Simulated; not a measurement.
# What PBE and CCSD(T) cost for Rb4H5

Rb4H5 has 9 atoms, and is taken here with a charge of −1 and with spin multiplicity 1. A run at the CCSD(T)/def2-TZVPD level (177 basis functions) needed 2.3 min, on 4 threads of an Intel Xeon Platinum 8175M (Skylake), building on an earlier run.

Neighbour distances: Rb–Rb 4.29 to 4.57 Å, Rb–H 2.69 to 3.02 Å, H–H 0.77 Å. No bond of normal length joins Rb4H3, H and H, which come within 2.25 Å. Single points, run with an electronic-structure code. Settings: no search from other starts. Each run used 4 threads of an Intel Xeon Platinum 8175M (Skylake).

| Method | Basis | Energy (hartree) | Correlation energy (hartree) | HOMO–LUMO gap (eV) | Wall time | Notes |
| --- | --- | --- | --- | --- | --- | --- |
| LDA | def2-TZVPD (177 functions) | −98.87080 | – | 0.38 | 3.2 s | core potential; started from an earlier run |
| PBE-D4 | def2-TZVPD (177 functions) | −99.32370 | – | 0.36 | 7.0 s | core potential; started from an earlier run |
| r²SCAN-D4 | def2-TZVPD (177 functions) | −99.37044 | – | 0.38 | 12 s | core potential; started from an earlier run; also forces |
| HF | STO-3G (93 functions) | −11632.77762 | – | 3.88 | 1.8 s |  |
| PBE0-D4 | def2-TZVPD (177 functions) | −99.31950 | – | 0.87 | 7.5 s | core potential; started from an earlier run |
| ωB97M-V | def2-TZVPD (177 functions) | −99.05456 | – | 1.94 | 33 s | core potential; started from an earlier run |
| ωB97X-V | def2-TZVPD (177 functions) | −99.28063 | – | 2.27 | 29 s | core potential; started from an earlier run |
| PBE-QIDH | def2-TZVPD (177 functions) | −99.01863 | – | – | 11 s | no frozen orbitals; core potential; started from an earlier run |
| RPA@PBE | def2-TZVPD (177 functions) | −98.73501 | −0.75040 | – | 20 s | no frozen orbitals; core potential; started from an earlier run |
| CCSD(T) | def2-TZVPD (177 functions) | −98.48401 | −0.46890 | – | 2.3 min | no frozen orbitals; core potential; started from an earlier run |

No ratio to PBE-D4/def2-TZVPD is drawn for the higher levels, because of different settings or a start from an earlier run. The highest filled level lies above zero in at least one run, where the extra charge is then held only by the finite basis.

The CCSD(T)/def2-TZVPD run was launched with `dft run in.yaml --threads 4 --pin off --events-out ev --progress --plain --max-ram 3916MiB`.

Each time is the wall time of a single run on a shared host, where other jobs can slow it. The program was a development build of December 2026, and later builds may differ in speed. The results hold for the settings shown, and need not be converged.
